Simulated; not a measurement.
# CH5BTe: results and run times by method

CH5BTe has 8 atoms, and is taken here as neutral and with spin multiplicity 1. A run at the r²SCAN-D4/def2-SVP level (79 basis functions) needed 3.6 s, on 1 thread of an Arm Neoverse N1. Every run below took under ten seconds.

Neighbour distances include: C–Te 2.17 Å, B–Te 2.33 Å, B–C 1.38 Å, Te–H 1.68 Å. No bond of normal length joins CH3BTe, H and H, which come within 0.79 Å. Single points, run with an electronic-structure code. Hardware for each run: 1 thread of an Arm Neoverse N1.

| Method | Basis | Energy (hartree) | Wall time | Notes |
| --- | --- | --- | --- | --- |
| r²SCAN-D4 | def2-SVP (79 functions) | −333.88018 | 3.6 s | no search from other starts; core potential |
| HF | STO-3G (42 functions) | −6611.66219 | 0.75 s |  |

No ratio is drawn from the two times, since the runs differ in settings.

The r²SCAN-D4/def2-SVP run was launched with `dft run input.yaml --threads 1 --pin off --max-ram 2610MiB --events-out events.jsonl --progress --plain --runs-dir runs`.

Times are wall-clock times, each measured once on a shared host, where other jobs can slow it. The program was a development build of December 2026, and later builds may differ in speed. Unless noted, its times include a search for a lower state from other starts. Results belong to these settings; their convergence is not shown here.
